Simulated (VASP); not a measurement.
# What PBE and HSE06 cost for TaSnO3

The system is a crystal of composition TaSnO3. A run at the HSE06 level (5 atoms, 3×3×3 k mesh) finished in 15 min in VASP, with 1 MPI rank on an AMD EPYC 7R13 (Zen 3).

Starting cell: 5 atoms, space group Pm-3m, edges of 3.880 Å, angles of 90°, 11.68 Å³ per atom. Relaxations of cell and atoms, computed with VASP 6.6.1. Settings: no spin polarisation.

| Method | Basis | k mesh | Relaxed volume (Å³/atom) | Gap (eV) | Wall time | Hardware |
| --- | --- | --- | --- | --- | --- | --- |
| LDA | PAW (O, Sn_d, Ta_pv), 600 eV | 6×6×6 | 12.82 | none | 49 s | 1 MPI rank, AMD EPYC (Zen 5) |
| PBE | PAW (O, Sn_d, Ta_pv), 600 eV | 4×4×4 | 13.51 | none | 45 s | 1 MPI rank, Intel Xeon Platinum 8559C (Emerald Rapids) |
| r²SCAN | PAW (O, Sn_d, Ta_pv), 660 eV | 4×4×4 | 13.24 | none | 7.8 min | 1 MPI rank, AMD EPYC (Zen 5) |

No ratio to PBE is drawn for r²SCAN, since the runs differ in hardware and settings. The time of r²SCAN includes a first relaxation with PBE, which took 2.3 min.

Another cell: 5 atoms, space group Pm-3m, edges of 3.873 Å, angles of 90°, 11.62 Å³ per atom. Single points, run with VASP 6.6.1. Settings: plane waves to 520 eV with PAW (O, Sn_d, Ta_pv); no spin polarisation.

| Method | k mesh | Gap (eV) | Pressure (GPa) | Wall time | Hardware | Notes |
| --- | --- | --- | --- | --- | --- | --- |
| PBE | 9×9×9 | none | 39.3 | 36 s | 1 MPI rank, Intel Xeon 6975P-C (Granite Rapids) |  |
| HSE06 | 3×3×3 | none | 32.2 | 15 min | 1 MPI rank, AMD EPYC 7R13 (Zen 3) | also fields on a grid |

No ratio is drawn from the two times, since the runs differ in hardware and settings. The time of HSE06 includes a first step with PBE, which took 10 s.

Each step of the HSE06 run was launched with `mpirun -np 1 vasp_std > vasp.out`.

Times are wall-clock times, each measured once on a shared host, where other jobs can slow it. The 3×3×3 mesh is coarse, and a denser one would cost more. The results hold for the settings shown, and need not be converged.
